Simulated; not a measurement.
The cost of calculations on SiSO

SiSO has 3 atoms, and is taken here as neutral and with spin multiplicity 3, which need not be its ground state. A run at the CCSDT(Q)/cc-pVDZ level (50 basis functions) finished in 3.5 min, on 1 thread of an AMD EPYC. Every run below took under five minutes.

Neighbour distances: Si–S 1.92 Å, Si–O 1.51 Å. Single points, computed with an electronic-structure code. Settings: cc-pVDZ (50 functions). Each one ran with 1 thread of an AMD EPYC.

Method    Energy (hartree)  Correlation energy (hartree)  Dipole (D)  Wall time  Notes
LDA       −759.73186        –                             –           8.0 s      unrestricted
PBE       −762.40122        –                             –           16 s       unrestricted
r²SCAN    −762.69943        –                             2.20        32 s       unrestricted; also forces
HF        −761.19768        –                             –           9.0 s      unrestricted
B3LYP     −762.81665        –                             –           7.5 s      unrestricted
PBE0      −762.44168        –                             2.53        7.5 s      unrestricted; also forces
ωB97M-V   −762.72544        –                             3.19        25 s       unrestricted; also forces
B2PLYP    −762.46156        –                             –           17 s       11 frozen orbitals; unrestricted
MP2       −761.59350        −0.39582                      –           19 s       no frozen orbitals; unrestricted
RPA@PBE   −761.78354        −0.63629                      –           19 s       11 frozen orbitals; unrestricted
CCSD(T)   −761.61676        −0.42709                      –           62 s       11 frozen orbitals; restricted open-shell; also forces
CCSDT(Q)  −761.62226        −0.42457                      –           3.5 min    11 frozen orbitals; unrestricted

No ratio to PBE is drawn for the higher levels, because of different settings or searches for a lower state. The T1 diagnostic reaches 0.067, so coupled cluster is less dependable here than usual.

The CCSDT(Q) run was launched with:
    dft run in.yaml --threads 1 --pin off --events-out ev --progress --plain --max-ram 2393MiB

Each time is the wall time of a single run on a shared host, where other jobs can slow it. The program was a development build of December 2026, and later builds may differ in speed. Unless noted, its times include a search for a lower state from other starts. Results belong to these settings; their convergence is not shown here.
